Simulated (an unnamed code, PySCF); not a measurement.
# C4H4FNSe: results and run times by method

C4H4FNSe (SMILES Cc1cn[se]c1F) has 11 atoms, and is taken here as neutral and with spin multiplicity 1.

Neighbour distances include: N–Se 1.78 Å, C–Se 1.86 Å, C–F 1.33 Å, C–N 1.30 Å. Single points, computed with the unnamed code. Hardware for each run: 4 threads of an Arm Neoverse V1.
- r²SCAN-D4 (def2-SVP, 136 functions; no search from other starts): 1.8 s; energy −2710.25529 hartree
- HF (STO-3G, 52 functions): 0.22 s; energy −2677.24995 hartree

No ratio is drawn from the two times, since the runs differ in settings.

Neighbour distances include: N–Se 1.78 Å, C–Se 1.86 Å, C–F 1.33 Å, C–N 1.30 Å. TDDFT calculation with polarisability, computed with PySCF 2.14.0 (with in-house routines). Settings: def2-SVPD (196 functions); density fitting; PBE0 (6 singlets and 2 triplets). Result: lowest singlet excitation 4.96 eV, HOMO–LUMO gap 6.21 eV.

The r²SCAN-D4/def2-SVP run was launched with `dft run input.yaml --threads 4 --pin off --max-ram 7830MiB --events-out events.jsonl --progress --plain --runs-dir runs`.

Each time is the wall time of a single run on a shared host, where other jobs can slow it. The times of the unnamed code are those of a development build of December 2026. Unless noted, its times include a search for a lower state from other starts. The results hold for the settings shown, and need not be converged.
